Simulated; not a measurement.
# The cost of calculations on CHPSn

CHPSn (SMILES [CH]1=[Sn]=[P]1) has 4 atoms, and is taken here as neutral and with spin multiplicity 3, which need not be its ground state. A run at the PBE0/def2-TZVPD level (145 basis functions) needed 23 s, on 1 thread of an Intel Xeon at 2.5 GHz (Skylake/Cascade Lake). Every run below took under a minute.

Neighbour distances: Sn–P 2.55 Å, Sn–C 2.15 Å, C–P 1.69 Å, C–H 1.10 Å. Single point, run with an electronic-structure code. Settings: def2-TZVPD (145 functions); unrestricted; core potential. PBE0 took 23 s on 1 thread of an Intel Xeon at 2.5 GHz (Skylake/Cascade Lake). Result: energy −594.12166 hartree.

Another geometry was used too. Neighbour distances: Sn–P 2.47 Å, Sn–C 2.13 Å, C–P 1.70 Å, C–H 1.08 Å. Single point, computed with an electronic-structure code. Settings: def2-SVP (63 functions); unrestricted; no search from other starts; core potential. r²SCAN-D4 took 5.4 s on 1 thread of an Intel Xeon at 2.5 GHz (Skylake/Cascade Lake). Result: energy −594.14590 hartree.

The PBE0/def2-TZVPD run was launched with `dft run input.yaml --threads 1 --pin off --max-ram 2610MiB --events-out events.jsonl --progress --plain --runs-dir runs`.

Each time is the wall time of a single run on a shared host, where other jobs can slow it. The times of the program are those of a development build of December 2026. Unless noted, its times include a search for a lower state from other starts. The results hold for the settings shown, and need not be converged.
